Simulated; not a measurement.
# What r²SCAN and CCSD(T) cost for C5H4O3

C5H4O3 (SMILES O=CC1=COC(=O)C1) has 12 atoms, and is taken here as neutral and with spin multiplicity 1. A run at the CCSD(T)/def2-SVP level (132 basis functions) took 15 s, on 2 threads of an Intel Xeon 6975P-C (Granite Rapids). Every run below took under a minute.

Neighbour distances: C–O 1.18 to 1.40 Å, C–C 1.35 to 1.51 Å, C–H 1.09 to 1.12 Å. Single points, run with an electronic-structure code. Hardware for each run: 2 threads of an Intel Xeon 6975P-C (Granite Rapids).
- MP2 (def2-TZVPP, 304 functions; 8 frozen orbitals): 10 s; energy −417.86722 hartree, correlation energy −1.45867 hartree
- CCSD(T) (def2-SVP, 132 functions; 8 frozen orbitals): 15 s; energy −417.17582 hartree, correlation energy −1.25656 hartree

No cost ratio is given, since the runs differ in settings.

Another geometry was used too. Neighbour distances: C–O 1.19 to 1.38 Å, C–C 1.34 to 1.51 Å, C–H 1.08 to 1.11 Å. Single point, computed with an electronic-structure code. Settings: def2-SVP (132 functions); no search from other starts. r²SCAN-D4 took 1.4 s on 2 threads of an Intel Xeon 6975P-C (Granite Rapids). Result: energy −418.06124 hartree, HOMO–LUMO gap 3.52 eV.

The CCSD(T)/def2-SVP run was launched with `dft run input.yaml --threads 2 --pin off --max-ram 5220MiB --events-out events.jsonl --progress --plain --runs-dir runs`.

Each time is the wall time of a single run on a host shared with other jobs, which makes it rough. The times of the program are those of a development build of December 2026. Unless noted, its times include a search for a lower state from other starts. The results hold for the settings shown, and need not be converged.
